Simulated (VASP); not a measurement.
# How long does r²SCAN take for ThSb?

The system is a crystal of composition ThSb. A run at the r²SCAN level (2 atoms, 10×10×10 k mesh) needed 3.7 min in VASP, with 1 MPI rank on an AMD EPYC (Zen 5). Every run below took under five minutes.

Cell: 2 atoms, space group Pm-3m, edges of 3.861 Å, angles of 90°, 28.79 Å³ per atom. Single points, computed with VASP 6.6.1. Settings: a 10×10×10 k mesh; no spin polarisation.
- PBE (plane waves to 500 eV with PAW (Sb, Th)): 27 s with 1 MPI rank on an Intel Xeon; no gap, pressure 0.1 GPa
- PBEsol (plane waves to 500 eV with PAW (Sb, Th)): 28 s with 1 MPI rank on an Intel Xeon; no gap, pressure −3.2 GPa
- r²SCAN (plane waves to 800 eV with PAW (Sb, Th)): 3.7 min with 1 MPI rank on an AMD EPYC (Zen 5); no gap, pressure 0.2 GPa

No ratio to PBE is drawn for r²SCAN, since the runs differ in hardware and settings. The time of r²SCAN includes a first step with PBE, which took 44 s.

Each step of the r²SCAN run was launched with `mpirun -np 1 vasp_std > vasp.out`.

Each time is the wall time of a single run on a shared host, where other jobs can slow it. The results hold for the settings shown, and need not be converged.
